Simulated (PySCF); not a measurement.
# Timings for C4H9BN2: CAM-B3LYP and PBE0

C4H9BN2 (SMILES C#CB(N)N(C)C) has 16 atoms, and is taken here as neutral and with spin multiplicity 1. An NMR calculation at the PBE0/pcSseg-1 level (164 basis functions) needed 11 s in PySCF, on 1 thread of an AMD EPYC 9R45 (Zen 5).

Neighbour distances include: C–N 1.44 Å, C–C 1.22 Å, B–N 1.42 Å, B–C 1.55 Å. NMR calculations, computed with PySCF 2.14.0 (with in-house routines). Settings: pcSseg-1 (164 functions); density fitting. Each run used 1 thread of an AMD EPYC 9R45 (Zen 5).

| Method | Mean C shielding (ppm) | Mean H shielding (ppm) | HOMO–LUMO gap (eV) | Wall time | Notes |
| --- | --- | --- | --- | --- | --- |
| CAM-B3LYP | 115.6 | 28.80 | 9.07 | 14 s |  |
| PBE0 | 117.9 | 28.71 | 6.58 | 11 s | also field gradients |

No cost ratio is given, since the runs differ in settings.

Times are wall-clock times, each measured once on a host shared with other jobs, which makes it rough. Results belong to these settings; their convergence is not shown here.
